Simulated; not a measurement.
# What HF and r²SCAN cost for C4H5FO2Se

C4H5FO2Se (SMILES O=COC1C[Se]C1F) has 13 atoms, and is taken here as neutral and with spin multiplicity 1. A run at the r²SCAN-D4/def2-SVP level (155 basis functions) finished in 2.4 s, on 4 threads of an Arm Neoverse V1. Every run below took under ten seconds.

Neighbour distances include: C–Se 1.98 to 1.99 Å, C–F 1.35 Å, C–O 1.19 to 1.42 Å, C–C 1.53 Å. Single points, run with an electronic-structure code. Hardware for each run: 4 threads of an Arm Neoverse V1.
- r²SCAN-D4 (def2-SVP, 155 functions; no search from other starts): 2.4 s; energy −2806.44260 hartree
- HF (STO-3G, 58 functions): 0.32 s; energy −2771.78491 hartree

No ratio is drawn from the two times, since the runs differ in settings.

The r²SCAN-D4/def2-SVP run was launched with `dft run input.yaml --threads 4 --pin off --max-ram 7830MiB --events-out events.jsonl --progress --plain --runs-dir runs`.

Each time is the wall time of a single run on a host shared with other jobs, which makes it rough. The program was a development build of December 2026, and later builds may differ in speed. Unless noted, its times include a search for a lower state from other starts. Results belong to these settings; their convergence is not shown here.
